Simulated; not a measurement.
# C6H6S: results and run times by method

C6H6S has 13 atoms, and is taken here with a charge of +1 and with spin multiplicity 2. A run at the CCSD(T)/def2-TZVPP level (312 basis functions) took 36 s, on one NVIDIA H100 GPU and 2 threads of an AMD EPYC 7R13 (Zen 3).

Neighbour distances: C–S 1.76 Å, C–C 1.38 to 1.39 Å, S–H 1.34 Å, C–H 1.08 Å. Single points, run with an electronic-structure code. Settings: unrestricted. Each one ran with one NVIDIA H100 GPU and 2 threads of an AMD EPYC 7R13 (Zen 3).

| Method | Basis | Energy (hartree) | Correlation energy (hartree) | Wall time | Notes |
| --- | --- | --- | --- | --- | --- |
| PBE-D4 | def2-TZVPP (312 functions) | −629.77663 | – | 3.7 s |  |
| r²SCAN-D4 | def2-TZVPP (312 functions) | −630.07797 | – | 4.2 s |  |
| B3LYP-D4 | def2-TZVPP (312 functions) | −630.27963 | – | 4.8 s |  |
| PBE0-D4 | def2-TZVPP (312 functions) | −629.82610 | – | 3.3 s |  |
| ωB97M-V | def2-TZVPP (312 functions) | −630.11143 | – | 6.0 s |  |
| B2PLYP | def2-TZVPP (312 functions) | −629.89949 | – | 7.0 s | 11 frozen orbitals |
| MP2 | def2-QZVPP (592 functions) | −629.20714 | −1.12633 | 19 s | 11 frozen orbitals |
| CCSD(T) | def2-TZVPP (312 functions) | −629.23608 | −1.17601 | 36 s | 11 frozen orbitals |

No ratio to PBE-D4/def2-TZVPP is drawn for the higher levels, because of different settings or searches for a lower state. ⟨S²⟩ of the unrestricted determinant reaches 1.10, against 0.75 for a pure spin state.

The CCSD(T)/def2-TZVPP run was launched with `dft run in.yaml --threads 2 --pin off --events-out ev --progress --plain --max-ram 22528MiB --backend cuda --devices 0, --max-vram 18GiB`.

Times are wall-clock times, each measured once on a shared host, where other jobs can slow it. Other jobs may have used the GPU too. The program was a development build of December 2026, and later builds may differ in speed. Unless noted, its times include a search for a lower state from other starts. The results hold for the settings shown, and need not be converged.
